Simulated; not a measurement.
# What HF and r²SCAN cost for CBLiMg

CBLiMg has 4 atoms, and is taken here as neutral and with spin multiplicity 1. A run at the r²SCAN-D4/def2-SVP level (55 basis functions) needed 3.3 s, on 1 thread of an Intel Xeon at 2.5 GHz (Skylake/Cascade Lake). Every run below took under ten seconds.

Neighbour distances: Mg–C 2.00 Å, B–C 1.36 Å, Li–C 2.30 Å, Li–B 1.94 Å. Single points, computed with an electronic-structure code. Each run used 1 thread of an Intel Xeon at 2.5 GHz (Skylake/Cascade Lake).

| Method | Basis | Energy (hartree) | Wall time | Notes |
| --- | --- | --- | --- | --- |
| r²SCAN-D4 | def2-SVP (55 functions) | −270.19055 | 3.3 s | no search from other starts |
| HF | STO-3G (24 functions) | −265.97428 | 0.52 s |  |

No ratio is drawn from the two times, since the runs differ in settings.

The r²SCAN-D4/def2-SVP run was launched with `dft run input.yaml --threads 1 --pin off --max-ram 2610MiB --events-out events.jsonl --progress --plain --runs-dir runs`.

Times are wall-clock times, each measured once on a shared host, where other jobs can slow it. The times of the program are those of a development build of December 2026. Unless noted, its times include a search for a lower state from other starts. Results belong to these settings; their convergence is not shown here.
